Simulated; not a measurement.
# The cost of calculations on C2H3Al2Cl

C2H3Al2Cl has 8 atoms, and is taken here with a charge of +1 and with spin multiplicity 2. A run at the LC-ωPBE/def2-SVP level (97 basis functions) needed 3.3 s, on 2 threads of an Intel Xeon Platinum 8488C (Sapphire Rapids).

Neighbour distances include: Al–Cl 2.11 Å, Al–Al 2.59 Å, Al–C 1.90 Å, C–C 1.21 Å. Single point with forces, run with an electronic-structure code. Settings: def2-SVP (97 functions); unrestricted. LC-ωPBE took 3.3 s on 2 threads of an Intel Xeon Platinum 8488C (Sapphire Rapids). Result: energy −1021.99096 hartree.

Another geometry was used too. Neighbour distances include: Al–Cl 2.11 Å, Al–Al 2.53 Å, Al–C 1.97 Å, C–C 1.16 Å. The geometry need not be a minimum. Single point with forces, computed with an electronic-structure code. Settings: 6-31G (63 functions); unrestricted. HF took 5.5 s on 2 threads of an Intel Xeon Platinum 8488C (Sapphire Rapids). Result: energy −1020.34317 hartree.

The LC-ωPBE/def2-SVP run was launched with `dft run in.yaml --threads 2 --pin off --events-out ev --progress --plain --max-ram 4352MiB`.

Times are wall-clock times, each measured once on a host shared with other jobs, which makes it rough. The program was a development build of December 2026, and later builds may differ in speed. Unless noted, its times include a search for a lower state from other starts. Results belong to these settings; their convergence is not shown here.
